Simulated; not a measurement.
# How long does PBE0 take for Rb4H5?

Rb4H5 has 9 atoms, and is taken here with a charge of −1 and with spin multiplicity 3, which need not be its ground state. A run at the PBE0-D4/def2-TZVPD level (177 basis functions) took 33 s, on 4 threads of an Intel Xeon Platinum 8175M (Skylake).

Neighbour distances: Rb–Rb 4.29 to 4.57 Å, Rb–H 2.69 to 3.02 Å, H–H 0.77 Å. No bond of normal length joins Rb4H3, H and H, which come within 2.25 Å. Single points, run with an electronic-structure code. Settings: def2-TZVPD (177 functions); unrestricted; no search from other starts; core potential. Hardware for each run: 4 threads of an Intel Xeon Platinum 8175M (Skylake).

| Method | Energy (hartree) | Wall time | Notes |
| --- | --- | --- | --- |
| PBE-D4 | −99.31708 | 24 s | started from an earlier run |
| r²SCAN-D4 | −99.36860 | 36 s | started from an earlier run |
| PBE0-D4 | −99.31522 | 33 s |  |

No ratio to PBE-D4 is drawn for r²SCAN-D4 or PBE0-D4, because of different settings or a start from an earlier run. The highest filled level lies above zero in at least one run, where the extra charge is then held only by the finite basis.

The PBE0-D4 run was launched with `dft run in.yaml --threads 4 --pin off --events-out ev --progress --plain --max-ram 3916MiB`.

Times are wall-clock times, each measured once on a shared host, where other jobs can slow it. The times of the program are those of a development build of December 2026. The results hold for the settings shown, and need not be converged.
